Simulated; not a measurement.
# The cost of calculations on LiHg

The system is a periodic cell of composition LiHg. A run at the r²SCAN level (2 atoms, 16×16×18 k mesh) took 40 s, on 1 thread of an Intel Xeon 6975P-C (Granite Rapids).

Cell: 2 atoms, edges of 3.325, 3.325 and 3.369 Å, angles of 90°, 18.62 Å³ per atom. Single points with forces, stress, bands on a path, DOS, Bader charges and populations, computed with an electronic-structure code. Settings: a 16×16×18 k mesh; no spin polarisation. Each one ran with 1 thread of an Intel Xeon 6975P-C (Granite Rapids).
- PBE (plane waves to 420 eV with PAW): 22 s; no gap, pressure 0.0 GPa
- r²SCAN (plane waves to 500 eV with PAW; also fields on a grid): 40 s; no gap, pressure −1.3 GPa

No cost ratio is given, since the runs differ in settings.

The r²SCAN run was launched with `dft run input.yaml --threads 1 --pin off --max-ram 2560MiB --backend cpu --events-out ev --progress --plain --runs-dir out`.

Each time is the wall time of a single run on a shared host, where other jobs can slow it. The program was a development build of December 2026, and later builds may differ in speed. The results hold for the settings shown, and need not be converged.
